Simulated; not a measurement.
# How long does B3LYP take for C6H12O4Zn2?

C6H12O4Zn2 has 24 atoms, and is taken here as neutral and with spin multiplicity 1. A geometry optimisation at the B3LYP/def2-svp level (262 basis functions) finished in 65 min, on 6 threads of an Intel Xeon at 2.5 GHz (Skylake/Cascade Lake).

Neighbour distances at the start include: Zn–O 2.31 Å, Zn–C 1.94 Å, C–O 1.27 Å, C–C 1.51 Å. Geometry optimisations, run with an electronic-structure code. Each run used 6 threads of an Intel Xeon at 2.5 GHz (Skylake/Cascade Lake).

| Method | Basis | Energy (hartree) | Dipole (D) | Wall time |
| --- | --- | --- | --- | --- |
| PBE | def2-tzvp (478 functions) | −4094.74198 | 0.03 | 23 min |
| B3LYP | def2-svp (262 functions) | −4094.89607 | 2.83 | 65 min |

No cost ratio is given, since the runs differ in settings.

The B3LYP/def2-svp run was launched with `dft run input.yaml --threads 6 --pin off --max-ram 10240MiB --backend cpu --events-out ev --progress --plain --runs-dir out`.

Times are wall-clock times, each measured once on a shared host, where other jobs can slow it. The times of the program are those of a development build of December 2026. Unless noted, its times include a search for a lower state from other starts. Results belong to these settings; their convergence is not shown here.
